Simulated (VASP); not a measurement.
# AmCl2 at 3 levels of theory: results, times and hardware

The system is a crystal of composition AmCl2. A run at the HSE06 level (3 atoms, 4×4×2 k mesh) needed 18 min in VASP, with 1 MPI rank on an Intel Xeon 6975P-C (Granite Rapids).

Cell: 3 atoms, space group P-3m1, edges of 4.414, 4.414 and 8.256 Å, angles of 90°, 90° and 120°, 46.45 Å³ per atom. Single points with forces and stress, computed with VASP 6.6.1.
- PBE+U (plane waves to 500 eV with PAW (Am, Cl); 6×6×4 mesh; U = 4 eV on Am; no spin polarisation; also fields on a grid): 4.0 min with 1 MPI rank on an Intel Xeon Platinum 8488C (Sapphire Rapids); no gap, pressure −2.1 GPa, largest force 0.320 eV/Å
- PBEsol+U (plane waves to 500 eV with PAW (Am, Cl); 6×6×4 mesh; U = 4 eV on Am; spin-polarised; also populations and fields on a grid): 2.2 min with 1 MPI rank on an AMD EPYC 7R13 (Zen 3); gap 1.98 eV, pressure −1.5 GPa, largest force 0.279 eV/Å, net moment 7.00 μB
- HSE06 (plane waves to 400 eV with PAW (Am, Cl); 4×4×2 mesh; spin-polarised; also populations): 18 min with 1 MPI rank on an Intel Xeon 6975P-C (Granite Rapids); gap 1.89 eV, pressure −0.7 GPa, largest force 0.132 eV/Å, net moment 7.00 μB

No ratio to PBE+U is drawn for HSE06, since the runs differ in hardware and settings. The time of HSE06 includes a first step with PBE, which took 28 s.

Each step of the HSE06 run was launched with `mpirun -np 1 vasp_std > vasp.out`.

Times are wall-clock times, each measured once on a shared host, where other jobs can slow it. Gaps are read on the k mesh, which can miss the band edges. Some runs may not have reached the lowest state. The results hold for the settings shown, and need not be converged.
